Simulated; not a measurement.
# What PBE and PBE0 cost for C12H21N

C12H21N has 34 atoms, and is taken here with a charge of −1 and with spin multiplicity 2. A run at the PBE0-D4/def2-SVP level (287 basis functions) finished in 30 s, on 4 threads of an Intel Xeon Platinum 8375C (Ice Lake).

Neighbour distances: C–N 1.19 to 1.42 Å, C–C 1.34 to 1.54 Å, C–H 1.10 to 1.12 Å. Single points, computed with an electronic-structure code. Settings: def2-SVP (287 functions); unrestricted; no search from other starts. Each run used 4 threads of an Intel Xeon Platinum 8375C (Ice Lake).

| Method | Energy (hartree) | Wall time | Notes |
| --- | --- | --- | --- |
| PBE-D4 | −523.48494 | 19 s | started from an earlier run |
| B97M-V | −524.15882 | 40 s | started from an earlier run |
| PBE0-D4 | −523.55065 | 30 s |  |

No ratio to PBE-D4 is drawn for B97M-V or PBE0-D4, because of different settings or a start from an earlier run. The highest filled level lies above zero in at least one run, where the extra charge is then held only by the finite basis.

The PBE0-D4 run was launched with `dft run in.yaml --threads 4 --pin off --events-out ev --progress --plain --max-ram 6963MiB`.

Each time is the wall time of a single run on a shared host, where other jobs can slow it. The times of the program are those of a development build of December 2026. Results belong to these settings; their convergence is not shown here.
